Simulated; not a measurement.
# CH6FNO2Si: results and run times by method

CH6FNO2Si (SMILES NCO[SiH](O)F) has 12 atoms, and is taken here as neutral and with spin multiplicity 1. A run at the CCSD(T)/def2-TZVPP level (281 basis functions) took 7.4 min, on 4 threads of an Arm Neoverse V1.

Neighbour distances include: Si–F 1.59 Å, Si–O 1.62 to 1.63 Å, C–O 1.43 Å, C–N 1.42 Å. Single points, computed with an electronic-structure code. Hardware for each run: 4 threads of an Arm Neoverse V1.

| Method | Basis | Energy (hartree) | Correlation energy (hartree) | HOMO–LUMO gap (eV) | Dipole (D) | Wall time | Notes |
| --- | --- | --- | --- | --- | --- | --- | --- |
| PBE-D4 | def2-TZVPP (281 functions) | −636.06286 | – | 6.14 | 1.46 | 3.3 s | also forces |
| r²SCAN-D4 | def2-TZVPP (281 functions) | −636.39281 | – | 7.17 | 1.48 | 6.5 s | also forces |
| B3LYP-D4 | def2-TZVPP (281 functions) | −636.62225 | – | 7.91 | 1.45 | 6.5 s | also forces |
| PBE0-D4 | def2-TZVPP (281 functions) | −636.10011 | – | 8.55 | – | 4.1 s |  |
| ωB97X-V | def2-TZVPP (281 functions) | −636.42473 | – | 12.97 | – | 10 s |  |
| B2PLYP | def2-TZVPP (281 functions) | −636.24089 | – | – | – | 7.5 s | 10 frozen orbitals |
| MP2 | def2-QZVPP (535 functions) | −635.60350 | −1.32499 | – | – | 33 s | 10 frozen orbitals |
| CCSD(T) | def2-TZVPP (281 functions) | −635.54837 | −1.29654 | – | – | 7.4 min | 10 frozen orbitals |

At the same numerical settings on the same kind of machine, r²SCAN-D4/def2-TZVPP took about 2.0 times as long as PBE-D4/def2-TZVPP, and B3LYP-D4/def2-TZVPP about 2.0 times. No ratio to PBE-D4/def2-TZVPP is drawn for the other higher levels, since the runs differ in settings.

The CCSD(T)/def2-TZVPP run was launched with `dft run in.yaml --threads 4 --pin off --events-out ev --progress --plain --max-ram 10444MiB`.

Times are wall-clock times, each measured once on a host shared with other jobs, which makes it rough. The program was a development build of December 2026, and later builds may differ in speed. Unless noted, its times include a search for a lower state from other starts. Results belong to these settings; their convergence is not shown here.
